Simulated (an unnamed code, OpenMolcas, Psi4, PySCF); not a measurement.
# How long does full CI take for AlH?

AlH has 2 atoms, and is taken here with a charge of +1 and with spin multiplicity 2. A run at the full CI/def2-TZVPPD level (65 basis functions) finished in 1.5 s in the unnamed code, on 1 thread of an Arm Neoverse V2.

Neighbour distances: Al–H 1.66 Å. Single points, run with the unnamed code. Settings: unrestricted. Each run used 1 thread of an Arm Neoverse V2.

| Method | Basis | Energy (hartree) | Correlation energy (hartree) | Wall time | Notes |
| --- | --- | --- | --- | --- | --- |
| PBE | def2-TZVPPD (65 functions) | −242.53918 | – | 1.6 s |  |
| SVWN5 | def2-TZVPPD (65 functions) | −241.61106 | – | 0.93 s |  |
| r²SCAN | def2-TZVPPD (65 functions) | −242.64727 | – | 3.6 s |  |
| HF | def2-TZVPPD (65 functions) | −242.19139 | – | 0.40 s |  |
| B3LYP | def2-TZVPPD (65 functions) | −242.70322 | – | 2.0 s |  |
| HSE06 | def2-TZVPPD (65 functions) | −242.55545 | – | 2.0 s |  |
| PBE0 | def2-TZVPPD (65 functions) | −242.56143 | – | 1.6 s |  |
| B2PLYP | def2-TZVPPD (65 functions) | −242.56277 | – | 2.1 s | 5 frozen orbitals |
| MP2 | def2-TZVPPD (65 functions) | −242.22450 | −0.03311 | 0.40 s | 5 frozen orbitals |
| RPA@PBE | def2-TZVPPD (65 functions) | −242.28545 | −0.10613 | 2.0 s | 5 frozen orbitals |
| CCSD(T) | def2-TZVPPD (65 functions) | −242.23821 | −0.04682 | 1.3 s | 5 frozen orbitals |
| CCSDT | def2-TZVPPD (65 functions) | −242.23847 | −0.04708 | 13 s | 5 frozen orbitals |
| CCSDT(Q) | def2-TZVPPD (65 functions) | −242.23847 | −0.04708 | 15 s | 5 frozen orbitals |
| CCSDTQ | 3-21G (15 functions) | −240.89167 | −0.03141 | 1.8 s | 5 frozen orbitals |
| full CI | def2-TZVPPD (65 functions) | −242.23842 | – | 1.5 s | 5 frozen orbitals |

No ratio to PBE/def2-TZVPPD is drawn for the higher levels, because of different settings or searches for a lower state. CCSDT(Q)/def2-TZVPPD lies 0.26 millihartree below CCSD(T)/def2-TZVPPD.

The geometry is the same as above. Single points, computed with Psi4 1.11. Settings: def2-TZVPPD (65 functions); unrestricted. Hardware for each run: 1 thread of an Intel Xeon Platinum 8259CL (Cascade Lake).

| Method | Energy (hartree) | Correlation energy (hartree) | Notes |
| --- | --- | --- | --- |
| PBE | −242.53918 | – |  |
| r²SCAN | −242.64725 | – |  |
| HF | −242.19139 | – | also forces |
| ωB97M-V | −242.65993 | – |  |
| B2PLYP | −242.56277 | – | 5 frozen orbitals; density fitting for correlation |
| MP2 | −242.22450 | −0.03311 | 5 frozen orbitals |
| MP3 | −242.23249 | −0.04110 | 5 frozen orbitals |
| CCSD(T) | −242.23821 | −0.04682 | 5 frozen orbitals |

MP2 gives 71 % of the correlation energy of CCSD(T).

The geometry is the same as above. Single points, computed with PySCF 2.14.0. Settings: def2-TZVPPD (65 functions); unrestricted.

| Method | Energy (hartree) | Correlation energy (hartree) | Hardware | Notes |
| --- | --- | --- | --- | --- |
| PBE | −242.53918 | – | 1 thread, Arm Neoverse V2 |  |
| r²SCAN | −242.64726 | – | 1 thread, Arm Neoverse V2 |  |
| PBE0 | −242.56143 | – | 1 thread, Arm Neoverse V2 |  |
| B2PLYP | −242.56277 | – | 1 thread, Arm Neoverse V2 | 5 frozen orbitals |
| CCSD(T) | −242.23821 | −0.04682 | 1 thread, Arm Neoverse V2 | 5 frozen orbitals |
| CCSDT | −242.23847 | −0.04708 | 1 thread, Arm Neoverse V1 | 5 frozen orbitals |

CCSDT lies 0.26 millihartree below CCSD(T).

The geometry is the same as above. Single points, run with OpenMolcas 26.06. Settings: def2-TZVPPD (65 functions). Each run used 1 thread of an Arm Neoverse V1.

| Method | Energy (hartree) | Notes |
| --- | --- | --- |
| PBE | −242.53918 | unrestricted |
| r²SCAN | −242.64727 | unrestricted |
| HF | −242.19139 | unrestricted |
| PBE0 | −242.56143 | unrestricted |
| CCSD(T) | −242.23811 | 5 frozen orbitals; restricted open-shell |

The full CI/def2-TZVPPD run was launched with `dft run job.yaml --threads 1 --pin off --max-ram 3480MiB --events-out events.jsonl --progress --plain --runs-dir runs`.

Times are wall-clock times, each measured once on a shared host, where other jobs can slow it. The unnamed code was a development build of December 2026, and later builds may differ in speed. Unless noted, its times include a search for a lower state from other starts. The results hold for the settings shown, and need not be converged.
